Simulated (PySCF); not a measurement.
# What PBE and B3LYP cost for Ge2NH5ClF

Ge2NH5ClF (SMILES [F][GeH]([Cl])[NH][GeH3]) has 10 atoms, and is taken here as neutral and with spin multiplicity 1. An NMR calculation at the B3LYP/pcSseg-1 level (165 basis functions) needed 18 s in PySCF, on 1 thread of an Arm Neoverse V1.

Neighbour distances include: Ge–Cl 2.15 Å, Ge–F 1.74 Å, Ge–N 1.79 to 1.85 Å, Ge–H 1.53 to 1.54 Å. NMR calculations, computed with PySCF 2.14.0 (with in-house routines). Settings: pcSseg-1 (165 functions); density fitting. Each run used 1 thread of an Arm Neoverse V1.
- BLYP: 25 s; mean H shielding 26.95 ppm, HOMO–LUMO gap 5.28 eV
- PBE: 25 s; mean H shielding 26.75 ppm, HOMO–LUMO gap 5.37 eV
- B3LYP: 18 s; mean H shielding 27.13 ppm, HOMO–LUMO gap 7.22 eV
- PBE0: 21 s; mean H shielding 27.02 ppm, HOMO–LUMO gap 7.80 eV
- WP04: 23 s; mean H shielding 27.73 ppm, HOMO–LUMO gap 6.60 eV

On like hardware and at like settings, B3LYP took about 0.73 times as long as PBE. A ratio under one can come from fewer iterations or a quieter host. No ratio to PBE is drawn for PBE0 or WP04, because of possibly different loads on the hosts.

Times are wall-clock times, each measured once on a shared host, where other jobs can slow it. The results hold for the settings shown, and need not be converged.
